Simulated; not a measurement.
Timings for C4H8GeOSi: r²SCAN, CCSD(T) and more

C4H8GeOSi (SMILES [SiH3]c1cco[c]1[GeH3]) has 15 atoms, and is taken here as neutral and with spin multiplicity 1. A run at the CCSD(T)/def2-SVP level (160 basis functions) needed 26 s, on 2 threads of an Intel Xeon 6975P-C (Granite Rapids). Every run below took under a minute.

Neighbour distances include: Ge–C 1.95 Å, Si–C 1.88 Å, C–O 1.36 to 1.37 Å, C–C 1.37 to 1.45 Å. Single points, run with an electronic-structure code. Each run used 2 threads of an Intel Xeon 6975P-C (Granite Rapids).

Method   Basis                       Energy (hartree)  Correlation energy (hartree)  Wall time  Notes
MP2      def2-TZVPP (357 functions)  −2596.60041       −1.25610                      15 s       19 frozen orbitals
CCSD(T)  def2-SVP (160 functions)    −2595.85285       −1.13387                      26 s       19 frozen orbitals

No ratio is drawn from the two times, since the runs differ in settings.

Another geometry was used too. Neighbour distances include: Ge–C 1.93 Å, Si–C 1.87 Å, C–O 1.34 to 1.36 Å, C–C 1.36 to 1.42 Å. Single point, computed with an electronic-structure code. Settings: def2-SVP (160 functions); no search from other starts. r²SCAN-D4 took 2.0 s on 2 threads of an Intel Xeon 6975P-C (Granite Rapids). Result: energy −2598.23353 hartree, HOMO–LUMO gap 4.83 eV.

The CCSD(T)/def2-SVP run was launched with:
    dft run input.yaml --threads 2 --pin off --max-ram 5220MiB --events-out events.jsonl --progress --plain --runs-dir runs

Times are wall-clock times, each measured once on a host shared with other jobs, which makes it rough. The times of the program are those of a development build of December 2026. Unless noted, its times include a search for a lower state from other starts. Results belong to these settings; their convergence is not shown here.
